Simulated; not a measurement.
# The cost of calculations on GaSiH3O

GaSiH3O has 6 atoms, and is taken here as neutral and with spin multiplicity 1. A run at the CCSD(T)/def2-TZVPP level (163 basis functions) finished in 38 s, on 2 threads of an Arm Neoverse V1. Every run below took under a minute.

Neighbour distances: Ga–O 1.80 Å, Si–O 1.64 Å, Ga–H 1.56 Å, Si–H 1.54 Å. Single points, run with an electronic-structure code. Settings: def2-TZVPP (163 functions). Each run used 2 threads of an Arm Neoverse V1.

| Method | Energy (hartree) | Correlation energy (hartree) | HOMO–LUMO gap (eV) | Wall time | Notes |
| --- | --- | --- | --- | --- | --- |
| PBE-D4 | −2290.89121 | – | – | 1.9 s |  |
| r²SCAN-D4 | −2291.33587 | – | – | 4.2 s |  |
| B3LYP-D4 | −2291.49842 | – | – | 2.9 s |  |
| PBE0-D4 | −2290.95552 | – | 4.01 | 2.9 s |  |
| ωB97M-V | −2291.26705 | – | – | 9.0 s |  |
| CCSD(T) | −2289.45379 | −0.61173 | – | 38 s | 15 frozen orbitals |

With matching settings and hardware, r²SCAN-D4 took about 2.1 times as long as PBE-D4, ωB97M-V about 4.6 times and CCSD(T) about 19 times.

The CCSD(T) run was launched with `dft run in.yaml --threads 2 --pin off --events-out ev --progress --plain --max-ram 4352MiB`.

Each time is the wall time of a single run on a host shared with other jobs, which makes it rough. The program was a development build of December 2026, and later builds may differ in speed. Unless noted, its times include a search for a lower state from other starts. Results belong to these settings; their convergence is not shown here.
